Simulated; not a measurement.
# Ta8O20Cl: results and run times by method

The system is a supercell of composition Ta8O20Cl. A run at the HSE06 level (29 atoms, 1×1×1 shifted k mesh) needed 75 s, on 8 threads of an AMD EPYC 7R13 (Zen 3), building on an earlier run.

Cell: 29 atoms, edges of 12.505, 6.727 and 13.272 Å, angles of 68.6°, 30.1° and 81.3°, 16.82 Å³ per atom. Single points with forces, computed with an electronic-structure code. Settings: a 1×1×1 shifted k mesh; spin-polarised; total moment held. Hardware for each run: 8 threads of an AMD EPYC 7R13 (Zen 3).

| Method | Basis | Gap (eV) | Largest force (eV/Å) | Net moment (μB) | Wall time | Notes |
| --- | --- | --- | --- | --- | --- | --- |
| PBEsol | PAW (an earlier set), 550 eV | 0.78 | 0.038 | 1.00 | 8.1 s |  |
| r²SCAN | PAW (an earlier set), 500 eV | 1.20 | 0.328 | 1.00 | 13 s |  |
| HSE06 | PAW (an earlier set), 420 eV | 2.32 | 0.559 | 1.00 | 75 s | started from an earlier run; also populations, field gradients and analysis of states |

No ratio to PBEsol is drawn for r²SCAN or HSE06, since the runs differ in settings. At one k point in this cell, the results of HSE06 may be off.

The HSE06 run was launched with `dft run input.yaml --threads 8 --pin off --max-ram 19783MiB --backend cpu --events-out ev --progress --plain --runs-dir out`.

Each time is the wall time of a single run on a host shared with other jobs, which makes it rough. The program was a development build of December 2026, and later builds may differ in speed. With spin, its times can include a search for a lower state. Gaps lie between the cell's highest filled and lowest empty level on the k mesh. The 1×1×1 mesh is coarse, and a denser one would cost more. The results hold for the settings shown, and need not be converged.
